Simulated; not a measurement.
# Timings for C2H3SbSi: HF and r²SCAN

C2H3SbSi (SMILES C=C=[Si]=[SbH]) has 7 atoms, and is taken here as neutral and with spin multiplicity 1. A run at the r²SCAN-D4/def2-SVP level (87 basis functions) needed 2.4 s, on 1 thread of an Intel Xeon Platinum 8259CL (Cascade Lake). Every run below took under ten seconds.

Neighbour distances include: Si–Sb 2.42 Å, Si–C 1.76 Å, C–C 1.32 Å, Sb–H 1.74 Å. Single points, run with an electronic-structure code. Each one ran with 1 thread of an Intel Xeon Platinum 8259CL (Cascade Lake).

| Method | Basis | Energy (hartree) | HOMO–LUMO gap (eV) | Wall time | Notes |
| --- | --- | --- | --- | --- | --- |
| r²SCAN-D4 | def2-SVP (87 functions) | −607.51248 | 2.29 | 2.4 s | no search from other starts; core potential |
| HF | STO-3G (49 functions) | −6613.31372 | – | 0.99 s |  |

No ratio is drawn from the two times, since the runs differ in settings.

The r²SCAN-D4/def2-SVP run was launched with `dft run input.yaml --threads 1 --pin off --max-ram 2610MiB --events-out events.jsonl --progress --plain --runs-dir runs`.

Each time is the wall time of a single run on a host shared with other jobs, which makes it rough. The times of the program are those of a development build of December 2026. Unless noted, its times include a search for a lower state from other starts. Results belong to these settings; their convergence is not shown here.
